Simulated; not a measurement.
# The cost of calculations on Cr2O3

Cr2O3 has 5 atoms, and is taken here with a charge of −1 and with spin multiplicity 2. A run at the MP2/def2-TZVPD level (216 basis functions) needed 8.5 s, on 4 threads of an Arm Neoverse V2, building on an earlier run.

Neighbour distances: Cr–Cr 2.75 Å, Cr–O 1.76 to 1.88 Å, O–O 1.46 Å. Single points, run with an electronic-structure code. Settings: unrestricted; no search from other starts. Hardware for each run: 4 threads of an Arm Neoverse V2.

| Method | Basis | Energy (hartree) | Correlation energy (hartree) | Wall time | Notes |
| --- | --- | --- | --- | --- | --- |
| LDA | def2-TZVPD (216 functions) | −2308.71577 | – | 2.8 s | started from an earlier run |
| PBE-D4 | def2-TZVPD (216 functions) | −2314.11067 | – | 5.5 s | started from an earlier run; also forces |
| B97M-V | def2-TZVPD (216 functions) | −2314.19497 | – | 22 s | started from an earlier run |
| r²SCAN-D4 | def2-TZVPD (216 functions) | −2314.62818 | – | 11 s | started from an earlier run |
| HF | STO-3G (51 functions) | −2286.02783 | – | 2.2 s |  |
| PBE0-D4 | def2-TZVPD (216 functions) | −2314.09167 | – | 11 s | started from an earlier run |
| PBE-QIDH | def2-TZVPD (216 functions) | −2313.73142 | – | 17 s | 13 frozen orbitals; started from an earlier run |
| MP2 | def2-TZVPD (216 functions) | −2312.77078 | −1.46038 | 8.5 s | 13 frozen orbitals; started from an earlier run |

No ratio to PBE-D4/def2-TZVPD is drawn for the higher levels, since the runs differ in settings. The highest filled level lies above zero in at least one run, where the extra charge is then held only by the finite basis. ⟨S²⟩ of the unrestricted determinant reaches 4.75, against 0.75 for a pure spin state.

The MP2/def2-TZVPD run was launched with `dft run in.yaml --threads 4 --pin off --events-out ev --progress --plain --max-ram 4787MiB`.

Times are wall-clock times, each measured once on a host shared with other jobs, which makes it rough. The program was a development build of December 2026, and later builds may differ in speed. Results belong to these settings; their convergence is not shown here.
